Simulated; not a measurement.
What HF and r²SCAN cost for TiHSeCl3

TiHSeCl3 has 6 atoms, and is taken here as neutral and with spin multiplicity 1. A run at the r²SCAN-D4/def2-SVP level (122 basis functions) finished in 3.6 s, on 2 threads of an Arm Neoverse V1. Every run below took under ten seconds.

Neighbour distances: Ti–Se 2.25 Å, Ti–Cl 2.12 to 2.56 Å, Cl–H 1.28 Å. Single points, computed with an electronic-structure code. Each one ran with 2 threads of an Arm Neoverse V1.

Method     Basis                     Energy (hartree)  HOMO–LUMO gap (eV)  Wall time  Notes
r²SCAN-D4  def2-SVP (122 functions)  −4631.47073       2.06                3.6 s      no search from other starts
HF         STO-3G (64 functions)     −4577.91435       –                   0.67 s

No ratio is drawn from the two times, since the runs differ in settings.

The r²SCAN-D4/def2-SVP run was launched with:
    dft run input.yaml --threads 2 --pin off --max-ram 5220MiB --events-out events.jsonl --progress --plain --runs-dir runs

Times are wall-clock times, each measured once on a shared host, where other jobs can slow it. The program was a development build of December 2026, and later builds may differ in speed. Unless noted, its times include a search for a lower state from other starts. Results belong to these settings; their convergence is not shown here.
